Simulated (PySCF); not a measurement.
# Timings for K3N3H6: PBE0 and HSE06

K3N3H6 has 12 atoms, and is taken here with a charge of +1 and with spin multiplicity 2. A run at the HSE06/ma-def2-SVP level (168 basis functions) needed 3.4 min in PySCF, on 1 thread of an Arm Neoverse N1.

Neighbour distances: K–K 4.35 to 4.39 Å, K–N 2.66 to 2.67 Å, N–H 1.04 Å. Single points, computed with PySCF 2.14.0 (with in-house routines). Settings: ma-def2-SVP (168 functions); unrestricted; density fitting. Hardware for each run: 1 thread of an Arm Neoverse N1.
- HSE06: 3.4 min; energy −1966.52303 hartree
- PBE0-D3(BJ): 1.7 min; energy −1966.45591 hartree

Times are wall-clock times, each measured once on a shared host, where other jobs can slow it. Results belong to these settings; their convergence is not shown here.
